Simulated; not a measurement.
# What PBE and r²SCAN cost for TiSn32O64

The system is a supercell of composition TiSn32O64 with a charge of +1 per cell. A run at the r²SCAN level (97 atoms, 1×1×1 k mesh) took 35 s, on one NVIDIA H100 GPU and 4 threads of an AMD EPYC 7R13 (Zen 3). Every run below took under a minute.

Cell: 97 atoms, edges of 11.626, 11.626 and 13.654 Å, angles of 54°, 54° and 71.9°, 12.45 Å³ per atom. Single points with forces, computed with an electronic-structure code. Settings: a 1×1×1 k mesh; spin-polarised; total moment held. Hardware for each run: one NVIDIA H100 GPU and 4 threads of an AMD EPYC 7R13 (Zen 3).
- PBE (plane waves to 420 eV with PAW (an earlier set); started from an earlier run): 8.2 s; gap 0.47 eV, largest force 0.016 eV/Å, net moment 1.00 μB
- r²SCAN (plane waves to 500 eV with PAW (an earlier set)): 35 s; gap 0.98 eV, largest force 0.151 eV/Å, net moment 1.00 μB

No ratio is drawn from the two times, since the runs differ in settings.

Times are wall-clock times, each measured once on a host shared with other jobs, which makes it rough. Other jobs may have used the GPU too. The program was a development build of December 2026, and later builds may differ in speed. With spin, its times can include a search for a lower state. Gaps lie between the cell's highest filled and lowest empty level on the k mesh. Some runs may not have reached the lowest state. Results belong to these settings; their convergence is not shown here.
